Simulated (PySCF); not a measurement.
# What ωB97X and PBE0 cost for CH5BBrO2

CH5BBrO2 (SMILES CB(O)O.[Br-]) has 10 atoms, and is taken here with a charge of −1 and with spin multiplicity 1. A run at the PBE0-D3(BJ)/ma-def2-SVP level (133 basis functions) took 4.8 s in PySCF, on 1 thread of an Arm Neoverse V1. Every run below took under ten seconds.

Neighbour distances: B–O 1.34 to 1.39 Å, B–C 1.59 Å, O–H 0.96 to 0.99 Å, C–H 1.10 to 1.11 Å. No bond of normal length joins CH5BO2 and Br, which come within 2.24 Å. Single points, computed with PySCF 2.14.0 (with in-house routines). Settings: ma-def2-SVP (133 functions); density fitting. Each one ran with 1 thread of an Arm Neoverse V1.

| Method | Energy (hartree) | HOMO–LUMO gap (eV) | Wall time |
| --- | --- | --- | --- |
| PBE0-D3(BJ) | −2789.80263 | 4.57 | 4.8 s |
| ωB97X-D3(BJ) | −2790.32464 | 7.97 | 5.8 s |

Each time is the wall time of a single run on a shared host, where other jobs can slow it. The results hold for the settings shown, and need not be converged.
